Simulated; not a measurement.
The cost of calculations on Hf3ZrSi2

The system is a crystal of composition Hf3ZrSi2. A relaxation of cell and atoms at the r²SCAN level (12 atoms, 8×6×6 k mesh) finished in 3.9 min, on 2 threads of an Intel Xeon 6975P-C (Granite Rapids). Every run below took under ten minutes.

Starting cell: 12 atoms, space group Cmmm, edges of 5.199, 6.577 and 6.577 Å, angles of 90°, 18.74 Å³ per atom. Relaxation of cell and atoms, computed with an electronic-structure code. Settings: plane waves to 500 eV with PAW; an 8×6×6 k mesh; no spin polarisation. r²SCAN took 3.9 min on 2 threads of an Intel Xeon 6975P-C (Granite Rapids). Result: relaxed volume 18.74 Å³/atom, no gap.

Starting cell: 12 atoms, space group Cmmm, edges of 5.174, 6.522 and 6.522 Å, angles of 90°, 18.34 Å³ per atom. Relaxation of cell and atoms, run with an electronic-structure code. Settings: plane waves to 420 eV with PAW; an 8×6×6 k mesh; no spin polarisation. PBEsol took 5.1 min on 2 threads of an Arm Neoverse V1. Result: relaxed volume 18.34 Å³/atom, no gap.

The r²SCAN run was launched with:
    dft run input.yaml --threads 2 --pin off --max-ram 5120MiB --backend cpu --events-out ev --progress --plain --runs-dir out

Times are wall-clock times, each measured once on a host shared with other jobs, which makes it rough. The times of the program are those of a development build of December 2026. The results hold for the settings shown, and need not be converged.
